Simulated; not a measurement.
# The cost of calculations on CrCd16Si15P32

The system is a supercell of composition CrCd16Si15P32. A run at the HSE06 level (64 atoms, 1×1×1 shifted k mesh) took 52 s, on one NVIDIA GB300 GPU and 8 threads of an Arm Neoverse V2.

Cell: 64 atoms, edges of 11.289, 11.289 and 10.501 Å, angles of 90°, 20.91 Å³ per atom. Single point with forces, populations and analysis of states, computed with an electronic-structure code. Settings: plane waves to 420 eV with PAW; a 1×1×1 shifted k mesh; no spin polarisation; symmetry off. HSE06 took 52 s on one NVIDIA GB300 GPU and 8 threads of an Arm Neoverse V2. Result: gap 1.52 eV, largest force 0.492 eV/Å.

Starting cell: 64 atoms, edges of 11.289, 11.289 and 10.501 Å, angles of 90°, 20.91 Å³ per atom. Its atoms' positions may differ from those above. Relaxation of the atoms, run with an electronic-structure code. Further output: populations. Settings: plane waves to 420 eV with PAW; a 1×1×1 shifted k mesh; spin-polarised; symmetry off. PBEsol took 13 s on one NVIDIA GB300 GPU and 8 threads of an Arm Neoverse V2. Result: gap 0.77 eV, net moment 2.00 μB.

The HSE06 run was launched with `dft run in.yaml --threads 8 --pin off --max-ram 118750MiB --runs-dir r --events-out ev --progress --plain --backend cuda --devices 0,`.

Times are wall-clock times, each measured once on a host shared with other jobs, which makes it rough. Other jobs may have used the GPU too. The times of the program are those of a development build of December 2026. With spin, its times can include a search for a lower state. Gaps lie between the cell's highest filled and lowest empty level on the k mesh. The results hold for the settings shown, and need not be converged.
